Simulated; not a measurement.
# Timings for GaPNH2F2: PBE0, CCSD(T) and more

GaPNH2F2 has 7 atoms, and is taken here as neutral and with spin multiplicity 2. A run at the CCSD(T)/def2-SVP level (102 basis functions) finished in 16 s, on 2 threads of an AMD EPYC 9R45 (Zen 5). Every run below took under a minute.

Neighbour distances include: Ga–P 2.85 Å, Ga–F 1.76 to 2.15 Å, Ga–N 1.92 Å, P–F 1.77 Å. Single points, computed with an electronic-structure code. Settings: unrestricted. Each run used 2 threads of an AMD EPYC 9R45 (Zen 5).

| Method | Basis | Energy (hartree) | Correlation energy (hartree) | Dipole (D) | Wall time | Notes |
| --- | --- | --- | --- | --- | --- | --- |
| PBE0 | def2-TZVPD (232 functions) | −2521.40867 | – | 2.43 | 6.0 s | also forces |
| MP2 | def2-TZVPP (211 functions) | −2519.74430 | −1.05897 | – | 3.6 s | 17 frozen orbitals |
| CCSD(T) | def2-SVP (102 functions) | −2518.87450 | −0.88388 | – | 16 s | 17 frozen orbitals |

No ratio to PBE0/def2-TZVPD is drawn for MP2/def2-TZVPP or CCSD(T)/def2-SVP, since the runs differ in settings.

The CCSD(T)/def2-SVP run was launched with `dft run input.yaml --threads 2 --pin off --max-ram 4350MiB --events-out events.jsonl --progress --plain --runs-dir runs`.

Times are wall-clock times, each measured once on a host shared with other jobs, which makes it rough. The times of the program are those of a development build of December 2026. Unless noted, its times include a search for a lower state from other starts. Results belong to these settings; their convergence is not shown here.
